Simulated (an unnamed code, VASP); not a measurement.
# The cost of calculations on CmC

The system is a crystal of composition CmC. A run at the HSE06 level (2 atoms, 8×8×8 k mesh) needed 3.2 min in the unnamed code, on 2 threads of an Arm Neoverse N1, building on an earlier run.

Cell: 2 atoms, space group Fm-3m, edges of 3.676 Å, angles of 60°, 17.56 Å³ per atom. Single points with forces, stress and populations, run with the unnamed code. Settings: plane waves to 420 eV with PAW.

| Method | k mesh | Gap (eV) | Pressure (GPa) | Net moment (μB) | Wall time | Hardware | Notes |
| --- | --- | --- | --- | --- | --- | --- | --- |
| PBE+U | 10×10×10 | none | −4.2 | – | 13 s | 2 threads, Arm Neoverse N1 | U = 4 eV on Cm; no spin polarisation |
| PBEsol | 6×6×6 | none | −11.5 | 6.11 | 1.5 s | 4 threads, Arm Neoverse V1 | spin-polarised |
| HSE06 | 8×8×8 | none | −2.3 | 6.00 | 3.2 min | 2 threads, Arm Neoverse N1 | spin-polarised; started from an earlier run; also fields on a grid |

No ratio to PBE+U is drawn for HSE06, since the runs differ in settings.

Another cell: 2 atoms, space group Fm-3m, edges of 3.597 Å, angles of 60°, 16.45 Å³ per atom. Single points, computed with VASP 6.6.1. Settings: a 12×12×12 k mesh.

| Method | Basis | Gap (eV) | Pressure (GPa) | Net moment (μB) | Hardware | Notes |
| --- | --- | --- | --- | --- | --- | --- |
| PBE | PAW (C, Cm), 600 eV | none | −18.8 | – | 1 MPI rank, AMD EPYC (Zen 5) | no spin polarisation; also fields on a grid |
| r²SCAN | PAW (C, Cm), 800 eV | none | 1.5 | 6.08 | 1 MPI rank, Intel Xeon Platinum 8375C (Ice Lake) | spin-polarised; also populations |

The HSE06 run was launched with `dft run input.yaml --threads 2 --pin off --max-ram 3072MiB --backend cpu --events-out ev --progress --plain --runs-dir out`.

Each time is the wall time of a single run on a host shared with other jobs, which makes it rough. The unnamed code was a development build of December 2026, and later builds may differ in speed. With spin, its times can include a search for a lower state. Some runs may not have reached the lowest state. The results hold for the settings shown, and need not be converged.
